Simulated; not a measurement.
# How long does HSE06 take for GaSi11N15?

The system is a supercell of composition GaSi11N15. A run at the HSE06 level (27 atoms, 1×1×1 shifted k mesh) finished in 7.0 s, on 8 threads of an Intel Xeon 6975P-C (Granite Rapids). Every run below took under ten seconds.

Cell: 27 atoms, edges of 7.663, 7.663 and 5.852 Å, angles of 90°, 90° and 120°, 11.02 Å³ per atom. Single points with forces, computed with an electronic-structure code. Settings: a 1×1×1 shifted k mesh; no spin polarisation. Each one ran with 8 threads of an Intel Xeon 6975P-C (Granite Rapids).

| Method | Basis | Gap (eV) | Largest force (eV/Å) | Wall time |
| --- | --- | --- | --- | --- |
| LDA | PAW (an earlier set), 420 eV | 2.55 | 0.328 | 0.76 s |
| PBEsol | PAW (an earlier set), 420 eV | 2.59 | 0.155 | 0.96 s |
| r²SCAN | PAW (an earlier set), 500 eV | 2.95 | 0.361 | 1.6 s |
| HSE06 | PAW (an earlier set), 420 eV | 3.78 | 0.435 | 7.0 s |

No ratio to LDA is drawn for r²SCAN or HSE06, because of different settings or a very short run. The gap is 1.23 eV wider with HSE06 than with LDA.

The HSE06 run was launched with `dft run input.yaml --threads 8 --pin off --max-ram 19783MiB --backend cpu --events-out ev --progress --plain --runs-dir out`.

Each time is the wall time of a single run on a shared host, where other jobs can slow it. The program was a development build of December 2026, and later builds may differ in speed. Gaps lie between the cell's highest filled and lowest empty level on the k mesh. The 1×1×1 mesh is coarse, and a denser one would cost more. The results hold for the settings shown, and need not be converged.
